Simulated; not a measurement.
# Cs8ScPb6Br24: results and run times by method

The system is a supercell of composition Cs8ScPb6Br24. A run at the r²SCAN level (39 atoms, 1×1×1 shifted k mesh) took 7.6 s, on one NVIDIA GB200 GPU and 8 threads of an Arm Neoverse V2.

Cell: 39 atoms, edges of 11.763 Å, angles of 90°, 41.74 Å³ per atom. Single point with forces, populations and analysis of states, run with an electronic-structure code. Settings: plane waves to 500 eV with PAW; a 1×1×1 shifted k mesh; spin-polarised; symmetry off. r²SCAN took 7.6 s on one NVIDIA GB200 GPU and 8 threads of an Arm Neoverse V2. Result: gap 0.09 eV, largest force 0.081 eV/Å, net moment 1.00 μB.

Starting cell: 39 atoms, edges of 11.763 Å, angles of 90°, 41.74 Å³ per atom. Its atoms' positions may differ from those above. Relaxation of the atoms, computed with an electronic-structure code. Further output: populations. Settings: plane waves to 420 eV with PAW; a 1×1×1 shifted k mesh; spin-polarised; symmetry off. PBEsol took 22 s on one NVIDIA GB200 GPU and 8 threads of an Arm Neoverse V2. Result: gap 0.09 eV, net moment 1.00 μB.

The r²SCAN run was launched with `dft run in.yaml --threads 8 --pin off --max-ram 118750MiB --runs-dir r --events-out ev --progress --plain --backend cuda --devices 0, --max-vram 170GiB`.

Times are wall-clock times, each measured once on a shared host, where other jobs can slow it. Other jobs may have used the GPU too. The times of the program are those of a development build of December 2026. With spin, its times can include a search for a lower state. Gaps lie between the cell's highest filled and lowest empty level on the k mesh. Results belong to these settings; their convergence is not shown here.
